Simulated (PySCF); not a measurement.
What X3LYP and PBE0 cost for C5H5O2

C5H5O2 (SMILES C=C1CC1C(=O)[O-]) has 12 atoms, and is taken here with a charge of −1 and with spin multiplicity 1. A TDDFT calculation at the PBE0/def2-SVPD level (186 basis functions) took 21 s in PySCF, on 1 thread of an Arm Neoverse V2. Every run below took under a minute.

Neighbour distances: C–O 1.23 Å, C–C 1.31 to 1.59 Å, C–H 1.08 to 1.09 Å. TDDFT calculations with polarisability, computed with PySCF 2.14.0 (with in-house routines). Settings: density fitting.

Method  Basis                        Lowest singlet excitation (eV)  HOMO–LUMO gap (eV)  Wall time  Hardware                                             Notes
PBE0    def2-SVPD (186 functions)    4.57                            5.58                21 s       1 thread, Arm Neoverse V2                            6 singlets and 2 triplets
X3LYP   aug-cc-pVDZ (206 functions)  3.48                            4.05                38 s       1 thread, Intel Xeon Platinum 8259CL (Cascade Lake)  6 singlets and 5 triplets; also fields on a grid

No ratio is drawn from the two times, since the runs differ in hardware and settings.

Each time is the wall time of a single run on a host shared with other jobs, which makes it rough. The results hold for the settings shown, and need not be converged.
